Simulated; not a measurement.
What PBE and CCSD(T) cost for SnH4

SnH4 has 5 atoms, and is taken here with a charge of +1 and with spin multiplicity 2. A run at the CCSD(T)/def2-TZVPP level (106 basis functions) took 26 s, on 1 thread of an Arm Neoverse V1.

Neighbour distances: Sn–H 1.74 Å. No bond of normal length joins SnH2, H and H, which come within 0.78 Å. Single points, run with an electronic-structure code. Settings: def2-TZVPP (106 functions); unrestricted; core potential. Each one ran with 1 thread of an Arm Neoverse V1.

Method   Energy (hartree)  Correlation energy (hartree)  Wall time  Notes
BLYP     −216.27246        –                             2.1 s
PBE      −216.31458        –                             2.1 s
r²SCAN   −216.40391        –                             4.5 s
HF       −215.33564        –                             0.82 s
B3LYP    −216.40975        –                             2.4 s
PBE0-D4  −216.32757        –                             2.4 s
ωB97M-V  −216.25792        –                             9.6 s
B2PLYP   −216.10968        –                             3.9 s      4 frozen orbitals
MP2      −215.65314        −0.31749                      1.5 s      4 frozen orbitals
RPA@PBE  −215.82739        −0.51747                      3.9 s      4 frozen orbitals
CCSD(T)  −215.67714        −0.34149                      26 s       4 frozen orbitals

No ratio to PBE is drawn for the higher levels, because of different settings or searches for a lower state. MP2 gives 93 % of the correlation energy of CCSD(T).

The CCSD(T) run was launched with:
    dft run run.yaml --threads 1 --pin off --max-ram 3480MiB --events-out events.jsonl --progress --plain --runs-dir runs

Times are wall-clock times, each measured once on a shared host, where other jobs can slow it. The times of the program are those of a development build of December 2026. Unless noted, its times include a search for a lower state from other starts. The results hold for the settings shown, and need not be converged.
